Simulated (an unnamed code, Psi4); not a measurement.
# CH3LiS: results and run times by method

CH3LiS has 6 atoms, and is taken here with a charge of +1 and with spin multiplicity 2. A run at the PBE0/def2-TZVPD level (127 basis functions) took 21 s in the unnamed code, on 1 thread of an AMD EPYC (Zen 3).

Neighbour distances: C–S 1.83 Å, Li–S 2.14 Å, C–H 1.10 Å. Single point, computed with the unnamed code. Settings: def2-TZVPD (127 functions); unrestricted. PBE0 took 21 s on 1 thread of an AMD EPYC (Zen 3). Result: energy −445.19515 hartree.

Another geometry was used too. Neighbour distances: C–S 1.85 Å, Li–S 2.15 Å, C–H 1.10 Å. Single point, run with Psi4 1.11. Settings: 6-311G** (80 functions); unrestricted; density fitting. PBE-D4 result: energy −445.14199 hartree.

The PBE0/def2-TZVPD run was launched with `dft run input.yaml --threads 1 --pin off --max-ram 2610MiB --events-out events.jsonl --progress --plain --runs-dir runs`.

Times are wall-clock times, each measured once on a shared host, where other jobs can slow it. The times of the unnamed code are those of a development build of December 2026. Unless noted, its times include a search for a lower state from other starts. The results hold for the settings shown, and need not be converged.
